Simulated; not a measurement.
# Timings for C4H12O2: PBE, PBE0 and more

C4H12O2 (SMILES CC(C)(C)O.O) has 18 atoms, and is taken here as neutral and with spin multiplicity 1. A geometry optimisation at the PBE0-D4/def2-TZVP level (258 basis functions) took 64 s, on 4 threads of an Arm Neoverse V2. Every run below took under five minutes.

Neighbour distances at the start: C–O 1.46 Å, C–C 1.53 to 1.54 Å, O–H 0.97 to 0.99 Å, C–H 1.11 Å. No bond of normal length joins C4H10O and H2O, which come within 1.85 Å. Geometry optimisations, computed with an electronic-structure code.

| Method | Basis | Energy (hartree) | Dipole (D) | Wall time | Hardware |
| --- | --- | --- | --- | --- | --- |
| PBE-D4 | def2-SVP (144 functions) | −309.49381 | 2.05 | 11 s | 4 threads, Arm Neoverse V1 |
| HF | 6-31G* (114 functions) | −308.17413 | 2.59 | 15 s | 4 threads, Arm Neoverse V1 |
| PBE0-D4 | def2-TZVP (258 functions) | −309.88491 | 2.38 | 64 s | 4 threads, Arm Neoverse V2 |

No ratio to PBE-D4/def2-SVP is drawn for PBE0-D4/def2-TZVP, since the runs differ in hardware and settings.

The PBE0-D4/def2-TZVP run was launched with `dft run input.yaml --threads 4 --pin off --max-ram 10240MiB --backend cpu --events-out ev --progress --plain --runs-dir out`.

Each time is the wall time of a single run on a host shared with other jobs, which makes it rough. The times of the program are those of a development build of December 2026. Unless noted, its times include a search for a lower state from other starts. The results hold for the settings shown, and need not be converged.
